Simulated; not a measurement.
Ir2Zn at 2 levels of theory: results, times and hardware

The system is a crystal of composition Ir2Zn. A relaxation of cell and atoms at the r²SCAN level (6 atoms, 4×4×4 k mesh) finished in 23 s, on 1 thread of an Arm Neoverse V2. Every run below took under a minute.

Starting cell: 6 atoms, space group Fd-3m, edges of 4.887 Å, angles of 60°, 13.75 Å³ per atom. Relaxation of cell and atoms, computed with an electronic-structure code. Settings: plane waves to 500 eV with PAW; a 4×4×4 k mesh; no spin polarisation. r²SCAN took 23 s on 1 thread of an Arm Neoverse V2. Result: relaxed volume 15.86 Å³/atom, no gap.

Starting cell: 6 atoms, space group Fd-3m, edges of 5.104 Å, angles of 60°, 15.67 Å³ per atom. Relaxation of cell and atoms, computed with an electronic-structure code. Settings: plane waves to 420 eV with PAW; an 8×8×8 k mesh; no spin polarisation. PBEsol took 45 s on 1 thread of an Arm Neoverse V1. Result: relaxed volume 15.68 Å³/atom, no gap.

The r²SCAN run was launched with:
    dft run input.yaml --threads 1 --pin off --max-ram 2560MiB --backend cpu --events-out ev --progress --plain --runs-dir out

Each time is the wall time of a single run on a shared host, where other jobs can slow it. The program was a development build of December 2026, and later builds may differ in speed. The results hold for the settings shown, and need not be converged.
